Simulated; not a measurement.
B11P11: results and run times by method

The system is a slab of composition B11P11. A run at the r²SCAN level (22 atoms, 7×5×1 k mesh) took 46 s, on 2 threads of an AMD EPYC 9R45 (Zen 5). Every run below took under a minute.

Cell: 22 atoms, edges of 4.520, 5.536 and 25.613 Å, angles of 90°, 90° and 114.1°. Single points with forces, stress and fields on a grid, run with an electronic-structure code. Settings: a 7×5×1 k mesh; no spin polarisation. Hardware for each run: 2 threads of an AMD EPYC 9R45 (Zen 5).

Method  Basis        Gap (eV)  Largest force (eV/Å)  Wall time
PBE     PAW, 420 eV  none      2.853                 23 s
PBEsol  PAW, 420 eV  none      2.969                 22 s
r²SCAN  PAW, 500 eV  none      3.057                 46 s

No ratio to PBE is drawn for r²SCAN, since the runs differ in settings. The forces show that the atoms are well away from equilibrium.

The r²SCAN run was launched with:
    dft run input.yaml --threads 2 --pin off --max-ram 5120MiB --backend cpu --events-out ev --progress --plain --runs-dir out

Times are wall-clock times, each measured once on a host shared with other jobs, which makes it rough. The program was a development build of December 2026, and later builds may differ in speed. The results hold for the settings shown, and need not be converged.
